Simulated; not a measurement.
# How long does PBE0 take for Sn5Si2?

Sn5Si2 has 7 atoms, and is taken here with a charge of −1 and with spin multiplicity 2. A run at the PBE0-D4/def2-SVP level (166 basis functions) finished in 15 s, on 4 threads of an Arm Neoverse V2.

Neighbour distances: Sn–Sn 3.02 to 3.19 Å, Sn–Si 2.76 to 2.95 Å, Si–Si 2.47 Å. Single points, run with an electronic-structure code. Settings: def2-SVP (166 functions); unrestricted; no search from other starts; core potential. Hardware for each run: 4 threads of an Arm Neoverse V2.

| Method | Energy (hartree) | Wall time | Notes |
| --- | --- | --- | --- |
| PBE-D4 | −1650.32590 | 7.0 s | started from an earlier run |
| CAM-B3LYP-D4 | −1650.43999 | 17 s | started from an earlier run |
| PBE0-D4 | −1650.39548 | 15 s |  |

No ratio to PBE-D4 is drawn for CAM-B3LYP-D4 or PBE0-D4, because of different settings or a start from an earlier run. The highest filled level lies above zero in at least one run, where the extra charge is then held only by the finite basis.

The PBE0-D4 run was launched with `dft run in.yaml --threads 4 --pin off --events-out ev --progress --plain --max-ram 4787MiB`.

Times are wall-clock times, each measured once on a host shared with other jobs, which makes it rough. The program was a development build of December 2026, and later builds may differ in speed. The results hold for the settings shown, and need not be converged.
